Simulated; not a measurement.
# How long does CCSD(T) take for InNH6?

InNH6 has 8 atoms, and is taken here with a charge of +1 and with spin multiplicity 2. A run at the CCSD(T)/def2-QZVPP level (319 basis functions) finished in 19 s, on one NVIDIA H100 GPU and 2 threads of an AMD EPYC 7R13 (Zen 3). Every run below took under five minutes.

Neighbour distances: In–N 2.39 Å, In–H 1.74 Å, N–H 1.01 Å. Single points, run with an electronic-structure code. Settings: unrestricted; core potential.

| Method | Basis | Energy (hartree) | Correlation energy (hartree) | Wall time | Hardware | Notes |
| --- | --- | --- | --- | --- | --- | --- |
| PBE-D4 | def2-TZVPP (165 functions) | −248.08319 | – | 14 s | 2 threads, AMD EPYC 7R13 (Zen 3) |  |
| r²SCAN-D4 | def2-TZVPP (165 functions) | −248.19470 | – | 36 s | 2 threads, AMD EPYC 7R13 (Zen 3) |  |
| B3LYP-D4 | def2-TZVPP (165 functions) | −248.23524 | – | 43 s | 2 threads, AMD EPYC 7R13 (Zen 3) |  |
| PBE0-D4 | def2-TZVPP (165 functions) | −248.08534 | – | 33 s | 2 threads, AMD EPYC 7R13 (Zen 3) |  |
| ωB97M-V | def2-TZVPP (165 functions) | −248.04989 | – | 4.1 min | 2 threads, AMD EPYC 7R13 (Zen 3) |  |
| B2PLYP | def2-TZVPP (165 functions) | −247.88378 | – | 46 s | 2 threads, AMD EPYC 7R13 (Zen 3) | 5 frozen orbitals |
| CCSD(T) | def2-TZVPP (165 functions) | −247.39027 | −0.56005 | 6.5 s | 1 × NVIDIA H100 + 2 threads, AMD EPYC 7R13 (Zen 3) | 5 frozen orbitals |
| CCSD(T) | def2-QZVPP (319 functions) | −247.57658 | −0.74161 | 19 s | 1 × NVIDIA H100 + 2 threads, AMD EPYC 7R13 (Zen 3) | 5 frozen orbitals |

No ratio to PBE-D4/def2-TZVPP is drawn for the higher levels, because of different hardware or settings or searches for a lower state. A busy host probably lengthened the run of B2PLYP/def2-TZVPP.

The CCSD(T)/def2-QZVPP run was launched with `dft run in.yaml --threads 2 --pin off --events-out ev --progress --plain --max-ram 32768MiB --backend cuda --devices 0, --max-vram 18GiB`.

Times are wall-clock times, each measured once on a shared host, where other jobs can slow it. Other jobs may have used the GPU too. The times of the program are those of a development build of December 2026. Unless noted, its times include a search for a lower state from other starts. Results belong to these settings; their convergence is not shown here.
